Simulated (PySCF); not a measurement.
# How long does PBE0 take for C5H11B?

C5H11B (SMILES CC1CBCC1) has 17 atoms, and is taken here as neutral and with spin multiplicity 1. An NMR calculation at the PBE0/pcSseg-1 level (157 basis functions) finished in 13 s in PySCF, on 1 thread of an Intel Xeon 6975P-C (Granite Rapids). Every run below took under a minute.

Neighbour distances: C–C 1.52 to 1.54 Å, B–C 1.57 Å, C–H 1.09 to 1.10 Å, B–H 1.17 Å. NMR calculations with field gradients, computed with PySCF 2.14.0 (with in-house routines). Settings: density fitting. Each run used 1 thread of an Intel Xeon 6975P-C (Granite Rapids).
- PBE0 (pcSseg-1, 157 functions): 13 s; mean C shielding 150.2 ppm, mean H shielding 29.63 ppm, HOMO–LUMO gap 7.57 eV
- X3LYP (6-31++G**, 174 functions; continuum solvent, chloroform): 11 s; mean C shielding 159.0 ppm, mean H shielding 29.79 ppm, HOMO–LUMO gap 7.20 eV

No cost ratio is given, since the runs differ in settings.

Each time is the wall time of a single run on a shared host, where other jobs can slow it. Results belong to these settings; their convergence is not shown here.
